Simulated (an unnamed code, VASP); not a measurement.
How long does HSE06 take for ZnGeO3?

The system is a crystal of composition ZnGeO3. A run at the HSE06 level (5 atoms, 4×4×4 k mesh) finished in 18 s in the unnamed code, on one NVIDIA H100 GPU and 2 threads of an AMD EPYC 7R13 (Zen 3).

Cell: 5 atoms, space group Pm-3m, edges of 3.670 Å, angles of 90°, 9.88 Å³ per atom. Single points with forces and stress, run with the unnamed code. Settings: no spin polarisation.

Method  Basis        k mesh  Gap (eV)  Pressure (GPa)  Wall time  Hardware                                            Notes
PBE     PAW, 420 eV  8×8×8   none      9.0             2.0 s      2 threads, AMD EPYC 7R13 (Zen 3)                    also bands on a path and fields on a grid
r²SCAN  PAW, 500 eV  6×6×6   0.03      0.0             2.3 s      4 threads, Arm Neoverse V1                          also fields on a grid
HSE06   PAW, 420 eV  4×4×4   1.04      −0.4            18 s       1 × NVIDIA H100 + 2 threads, AMD EPYC 7R13 (Zen 3)  also bands on a path
PBE0    PAW, 420 eV  4×4×4   1.75      −0.5            12 s       1 × NVIDIA H100 + 2 threads, AMD EPYC 7R13 (Zen 3)  also bands on a path and fields on a grid

No ratio to PBE is drawn for r²SCAN, HSE06 or PBE0, since the runs differ in hardware and settings.

Starting cell: 5 atoms, space group Pm-3m, edges of 3.680 Å, angles of 90°, 9.96 Å³ per atom. Relaxation of cell and atoms, run with VASP 6.6.1. Settings: plane waves to 660 eV with PAW (Ge_d, O, Zn); a 6×6×6 k mesh; no spin polarisation. r²SCAN+rVV10 result: relaxed volume 9.84 Å³/atom, no gap.

r²SCAN+rVV10 includes a first relaxation with PBE.

Each step of the r²SCAN+rVV10 run was launched with:
    mpirun -np 1 vasp_std > vasp.out

Each time is the wall time of a single run on a host shared with other jobs, which makes it rough. Other jobs may have used the GPU too. The times of the unnamed code are those of a development build of December 2026. Gaps are read on the k mesh, which can miss the band edges. The results hold for the settings shown, and need not be converged.
